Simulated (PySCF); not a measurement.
# C5H10AsBO: results and run times by method

C5H10AsBO (SMILES OB1[AsH]C2CCC1C2) has 18 atoms, and is taken here as neutral and with spin multiplicity 1. A run at the BHandHLYP/def2-SVP level (180 basis functions) finished in 12 s in PySCF, on 1 thread of an Arm Neoverse V1. Every run below took under a minute.

Neighbour distances include: C–As 2.01 Å, B–As 2.03 Å, B–O 1.35 Å, C–C 1.53 to 1.55 Å. NMR calculation, computed with PySCF 2.14.0 (with in-house routines). Settings: cc-pVDZ (175 functions); density fitting. B97-2 took 28 s on 1 thread of an Arm Neoverse V1. Result: mean C shielding 162.3 ppm, mean H shielding 29.65 ppm, HOMO–LUMO gap 6.19 eV.

The geometry is the same as above. Single point, computed with PySCF 2.14.0 (with in-house routines). Settings: def2-SVP (180 functions); density fitting. BHandHLYP took 12 s on 1 thread of an Arm Neoverse V1. Result: energy −2531.86205 hartree, HOMO–LUMO gap 8.49 eV, dipole 2.77 D.

Each time is the wall time of a single run on a host shared with other jobs, which makes it rough. The results hold for the settings shown, and need not be converged.
